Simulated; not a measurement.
# What PBE and r²SCAN cost for ZnSn2N3

The system is a crystal of composition ZnSn2N3. A run at the r²SCAN level (6 atoms, 10×10×10 k mesh) took 48 s, on 1 thread of an AMD EPYC 9R45 (Zen 5). Every run below took under five minutes.

Cell: 6 atoms, space group Imm2, edges of 6.027 Å, angles of 145.8°, 60.2° and 132.1°, 15.08 Å³ per atom. Single points with forces and stress, computed with an electronic-structure code. Settings: a 10×10×10 k mesh; no spin polarisation. Each one ran with 1 thread of an AMD EPYC 9R45 (Zen 5).

| Method | Basis | Gap (eV) | Pressure (GPa) | Largest force (eV/Å) | Wall time | Notes |
| --- | --- | --- | --- | --- | --- | --- |
| PBE | PAW, 420 eV | none | 0.0 | 0.004 | 2.2 min | also bands on a path, DOS, Bader charges, populations and fields on a grid |
| r²SCAN | PAW, 500 eV | none | −4.2 | 0.142 | 48 s |  |

No cost ratio is given, since the runs differ in settings.

The r²SCAN run was launched with `dft run input.yaml --threads 1 --pin off --max-ram 2560MiB --backend cpu --events-out ev --progress --plain --runs-dir out`.

Each time is the wall time of a single run on a host shared with other jobs, which makes it rough. The times of the program are those of a development build of December 2026. The results hold for the settings shown, and need not be converged.
